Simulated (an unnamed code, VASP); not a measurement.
# HfPb: results and run times by method

The system is a crystal of composition HfPb. A run at the r²SCAN level (2 atoms, 9×9×9 k mesh) needed 2.1 min in VASP, with 1 MPI rank on an Intel Xeon.

Cell: 2 atoms, space group Fm-3m, edges of 4.189 Å, angles of 60°, 25.99 Å³ per atom. Single point with forces and stress, run with the unnamed code. Settings: plane waves to 420 eV with PAW; a 6×6×6 k mesh; no spin polarisation; PBE. Result: no gap, pressure 0.0 GPa.

Another cell: 2 atoms, space group Fm-3m, edges of 4.406 Å, angles of 60°, 30.24 Å³ per atom. Single point, computed with VASP 6.6.1. Settings: plane waves to 550 eV with PAW (Hf_pv, Pb_d); a 9×9×9 k mesh; no spin polarisation. r²SCAN took 2.1 min with 1 MPI rank on an Intel Xeon. Result: no gap, pressure −10.9 GPa.

The time of r²SCAN includes a first step with PBE, which took 32 s.

Each step of the r²SCAN run was launched with `mpirun -np 1 vasp_std > vasp.out`.

Each time is the wall time of a single run on a shared host, where other jobs can slow it. Results belong to these settings; their convergence is not shown here.
